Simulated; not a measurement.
# The cost of calculations on ZrAlH2O3Cl3

ZrAlH2O3Cl3 has 10 atoms, and is taken here as neutral and with spin multiplicity 1. A run at the CCSD(T)/def2-SVP level (132 basis functions) took 26 s, on 8 threads of an Arm Neoverse V2.

Neighbour distances include: Zr–Cl 2.35 Å, Zr–Al 3.61 Å, Zr–O 1.88 Å, Al–O 1.68 to 1.73 Å. Single points, computed with an electronic-structure code. Settings: core potential. Each one ran with 8 threads of an Arm Neoverse V2.

| Method | Basis | Energy (hartree) | Dipole (D) | Wall time | Notes |
| --- | --- | --- | --- | --- | --- |
| LDA | def2-TZVPP | −1890.41329 | 1.07 | 2.4 s | also forces |
| PBE-D4 | def2-TZVPP | −1896.71622 | 1.18 | 3.5 s | also forces |
| B97M-V | def2-TZVPP | −1897.16021 | 1.12 | 13 s | also forces |
| r²SCAN-D4 | def2-TZVPP | −1897.44113 | 1.10 | 7.2 s | also forces |
| B3LYP-D4 | def2-TZVPP | −1897.73096 | 0.97 | 7.2 s | also forces |
| PBE0-D4 | def2-TZVPP | −1896.81567 | 0.99 | 7.4 s | also forces |
| ωB97M-V | def2-TZVPP | −1897.40877 | 0.96 | 17 s | also forces |
| PBE-QIDH | def2-TZVPP | −1896.38934 | – | 9.1 s |  |
| MP2 | def2-TZVPP | −1895.08016 | – | 5.9 s |  |
| CCSD(T) | def2-SVP (132 functions) | −1893.84714 | – | 26 s |  |

On like hardware and at like settings, r²SCAN-D4/def2-TZVPP took about 2.0 times as long as PBE-D4/def2-TZVPP, and ωB97M-V/def2-TZVPP about 4.7 times. No ratio to PBE-D4/def2-TZVPP is drawn for PBE-QIDH/def2-TZVPP, MP2/def2-TZVPP or CCSD(T)/def2-SVP, since the runs differ in settings.

The CCSD(T)/def2-SVP run was launched with `dft run input.yaml --threads 8 --pin off --max-ram 18432MiB --backend cpu --events-out ev --progress --plain --runs-dir out`.

Each time is the wall time of a single run on a host shared with other jobs, which makes it rough. The times of the program are those of a development build of December 2026. Unless noted, its times include a search for a lower state from other starts. The results hold for the settings shown, and need not be converged.
